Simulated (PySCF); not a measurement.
# Timings for C7H16N2Si: PBE and PBE0

C7H16N2Si (SMILES CC(C)C1=NN([SiH3])CC1C) has 26 atoms, and is taken here as neutral and with spin multiplicity 1. An NMR calculation at the PBE0/pcSseg-1 level (257 basis functions) finished in 65 s in PySCF, on 1 thread of an Arm Neoverse V1.

Neighbour distances include: Si–N 1.75 Å, N–N 1.37 Å, C–N 1.28 to 1.46 Å, C–C 1.50 to 1.54 Å. NMR calculations, run with PySCF 2.14.0 (with in-house routines). Settings: pcSseg-1 (257 functions); density fitting. Each one ran with 1 thread of an Arm Neoverse V1.

| Method | Mean C shielding (ppm) | Mean H shielding (ppm) | HOMO–LUMO gap (eV) | Wall time | Notes |
| --- | --- | --- | --- | --- | --- |
| PBE | 126.2 | 28.91 | 3.93 | 95 s |  |
| PBE0 | 131.1 | 29.00 | 6.04 | 65 s | continuum solvent, tetrahydrofuran |

No ratio is drawn from the two times, since the runs differ in settings.

Times are wall-clock times, each measured once on a host shared with other jobs, which makes it rough. Results belong to these settings; their convergence is not shown here.
